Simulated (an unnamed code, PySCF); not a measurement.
# C4H7N3O: results and run times by method

C4H7N3O (SMILES COc1n[nH]cc1N) has 15 atoms, and is taken here as neutral and with spin multiplicity 1. A run at the CCSD(T)/def2-SVP level (147 basis functions) finished in 83 s in the unnamed code, on 2 threads of an Arm Neoverse V2.

Neighbour distances include: C–O 1.35 to 1.42 Å, N–N 1.34 Å, C–N 1.33 to 1.40 Å, C–C 1.39 to 1.42 Å. Single points, run with the unnamed code. Each one ran with 2 threads of an Arm Neoverse V2.

| Method | Basis | Energy (hartree) | Correlation energy (hartree) | Wall time | Notes |
| --- | --- | --- | --- | --- | --- |
| MP2 | def2-TZVPP (346 functions) | −395.35668 | −1.49831 | 19 s | 8 frozen orbitals |
| CCSD(T) | def2-SVP (147 functions) | −394.70723 | −1.30120 | 83 s | 8 frozen orbitals |

No cost ratio is given, since the runs differ in settings.

Another geometry was used too. Neighbour distances include: C–O 1.35 to 1.41 Å, N–N 1.34 Å, C–N 1.32 to 1.39 Å, C–C 1.38 to 1.42 Å. NMR calculation, computed with PySCF 2.14.0 (with in-house routines). Settings: pcSseg-1 (171 functions); density fitting; continuum solvent, tetrahydrofuran. CAM-B3LYP result: mean C shielding 67.4 ppm, mean H shielding 26.91 ppm, HOMO–LUMO gap 8.78 eV.

Neighbour distances include: C–O 1.35 to 1.41 Å, N–N 1.34 Å, C–N 1.32 to 1.39 Å, C–C 1.38 to 1.42 Å. Single point, run with the unnamed code. Settings: def2-SVP (147 functions); no search from other starts. r²SCAN-D4 took 2.1 s on 4 threads of an Arm Neoverse V1. Result: energy −395.57183 hartree.

The CCSD(T)/def2-SVP run was launched with `dft run input.yaml --threads 2 --pin off --max-ram 5220MiB --events-out events.jsonl --progress --plain --runs-dir runs`.

Times are wall-clock times, each measured once on a shared host, where other jobs can slow it. The unnamed code was a development build of December 2026, and later builds may differ in speed. Unless noted, its times include a search for a lower state from other starts. Results belong to these settings; their convergence is not shown here.
